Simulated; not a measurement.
What r²SCAN and CCSD(T) cost for C6H7BS

C6H7BS (SMILES Bc1cc(C=C)cs1) has 15 atoms, and is taken here as neutral and with spin multiplicity 1. A run at the CCSD(T)/def2-SVP level (151 basis functions) took 1.9 min, on 2 threads of an Intel Xeon at 2.5 GHz (Skylake/Cascade Lake). Every run below took under five minutes.

Neighbour distances include: C–S 1.71 to 1.76 Å, C–C 1.34 to 1.47 Å, B–C 1.52 Å, C–H 1.09 to 1.10 Å. Single points, run with an electronic-structure code. Each run used 2 threads of an Intel Xeon at 2.5 GHz (Skylake/Cascade Lake).

Method   Basis                       Energy (hartree)  Correlation energy (hartree)  Wall time  Notes
MP2      def2-TZVPP (357 functions)  −654.78649        −1.22605                      60 s       12 frozen orbitals
CCSD(T)  def2-SVP (151 functions)    −654.24641        −1.10656                      1.9 min    12 frozen orbitals

No cost ratio is given, since the runs differ in settings.

Another geometry was used too. Neighbour distances include: C–S 1.70 to 1.75 Å, C–C 1.33 to 1.45 Å, B–C 1.52 Å, C–H 1.07 to 1.08 Å. Single point, computed with an electronic-structure code. Settings: def2-SVP (151 functions); no search from other starts. r²SCAN-D4 took 2.9 s on 4 threads of an Arm Neoverse V1. Result: energy −655.35630 hartree.

The CCSD(T)/def2-SVP run was launched with:
    dft run input.yaml --threads 2 --pin off --max-ram 5220MiB --events-out events.jsonl --progress --plain --runs-dir runs

Each time is the wall time of a single run on a shared host, where other jobs can slow it. The program was a development build of December 2026, and later builds may differ in speed. Unless noted, its times include a search for a lower state from other starts. The results hold for the settings shown, and need not be converged.
